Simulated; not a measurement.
# BSiH7O: results and run times by method

BSiH7O has 10 atoms, and is taken here with a charge of +1 and with spin multiplicity 2. A run at the CCSD(T)/def2-TZVPP level (202 basis functions) finished in 2.3 min, on 4 threads of an Arm Neoverse V1. Every run below took under five minutes.

Neighbour distances include: Si–O 1.70 Å, B–O 1.65 Å, Si–H 1.47 to 1.49 Å, O–H 0.96 Å. Single points, computed with an electronic-structure code. Settings: unrestricted. Each one ran with 4 threads of an Arm Neoverse V1.

| Method | Basis | Energy (hartree) | Correlation energy (hartree) | Wall time | Notes |
| --- | --- | --- | --- | --- | --- |
| PBE-D4 | def2-TZVPP (202 functions) | −393.16572 | – | 5.5 s |  |
| r²SCAN-D4 | def2-TZVPP (202 functions) | −393.36356 | – | 12 s |  |
| B3LYP-D4 | def2-TZVPP (202 functions) | −393.48685 | – | 7.0 s |  |
| PBE0-D4 | def2-TZVPP (202 functions) | −393.19741 | – | 7.0 s |  |
| ωB97M-V | def2-TZVPP (202 functions) | −393.35477 | – | 23 s |  |
| B2PLYP | def2-TZVPP (202 functions) | −393.23422 | – | 12 s | 7 frozen orbitals |
| MP2 | def2-QZVPP (394 functions) | −392.77064 | −0.51441 | 2.2 min | 7 frozen orbitals |
| CCSD(T) | def2-TZVPP (202 functions) | −392.78375 | −0.54243 | 2.3 min | 7 frozen orbitals |

No ratio to PBE-D4/def2-TZVPP is drawn for the higher levels, because of different settings or searches for a lower state.

The CCSD(T)/def2-TZVPP run was launched with `dft run in.yaml --threads 4 --pin off --events-out ev --progress --plain --max-ram 10444MiB`.

Times are wall-clock times, each measured once on a shared host, where other jobs can slow it. The times of the program are those of a development build of December 2026. Unless noted, its times include a search for a lower state from other starts. Results belong to these settings; their convergence is not shown here.
